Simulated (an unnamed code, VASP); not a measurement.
# What r²SCAN cost for RbNa2I3

The system is a crystal of composition RbNa2I3. A relaxation of cell and atoms at the r²SCAN+rVV10 level (6 atoms, 6×6×2 k mesh) needed 1.8 h in VASP, with 1 MPI rank on an AMD EPYC (Zen 5).

Starting cell: 6 atoms, space group P3m1, edges of 5.164, 5.164 and 13.190 Å, angles of 90°, 90° and 120°, 50.77 Å³ per atom. Relaxation of cell and atoms, run with VASP 6.6.1. Settings: plane waves to 550 eV with PAW (I, Na_pv, Rb_sv); a 6×6×2 k mesh; no spin polarisation. r²SCAN+rVV10 took 1.8 h with 1 MPI rank on an AMD EPYC (Zen 5). Result: relaxed volume 50.20 Å³/atom, gap 3.77 eV.

The time of r²SCAN+rVV10 includes a first relaxation with PBE, which took 7.0 min.

Starting cell: 6 atoms, space group P3m1, edges of 4.899, 4.899 and 11.906 Å, angles of 90°, 90° and 120°, 41.24 Å³ per atom. Relaxation of cell and atoms, run with the unnamed code. Settings: plane waves to 420 eV with PAW; a 6×6×2 k mesh; no spin polarisation. PBEsol result: relaxed volume 50.77 Å³/atom, gap 3.46 eV.

Each step of the r²SCAN+rVV10 run was launched with `mpirun -np 1 vasp_std > vasp.out`.

Each time is the wall time of a single run on a shared host, where other jobs can slow it. The unnamed code was a development build of December 2026. Gaps are read on the k mesh, which can miss the band edges. Results belong to these settings; their convergence is not shown here.
